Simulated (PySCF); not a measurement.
# C5H8N4: results and run times by method

C5H8N4 (SMILES CN(C)c1cnnnc1) has 17 atoms, and is taken here as neutral and with spin multiplicity 1. An NMR calculation at the PBE0/pcSseg-1 level (193 basis functions) took 48 s in PySCF, on 1 thread of an AMD EPYC 7R43 (Zen 3). Every run below took under a minute.

Neighbour distances: N–N 1.29 Å, C–N 1.31 to 1.44 Å, C–C 1.41 Å, C–H 1.08 to 1.09 Å. TDDFT calculation with polarisability, run with PySCF 2.14.0 (with in-house routines). Settings: def2-SVPD (244 functions); density fitting. CAM-B3LYP (8 singlets and 3 triplets) took 56 s on 1 thread of an Arm Neoverse V1. Result: lowest singlet excitation 3.98 eV, HOMO–LUMO gap 7.88 eV.

The geometry is the same as above. NMR calculation with field gradients and fields on a grid, computed with PySCF 2.14.0 (with in-house routines). Settings: pcSseg-1 (193 functions); density fitting. PBE0 took 48 s on 1 thread of an AMD EPYC 7R43 (Zen 3). Result: mean C shielding 88.1 ppm, mean H shielding 27.23 ppm, HOMO–LUMO gap 5.54 eV.

Each time is the wall time of a single run on a host shared with other jobs, which makes it rough. Results belong to these settings; their convergence is not shown here.
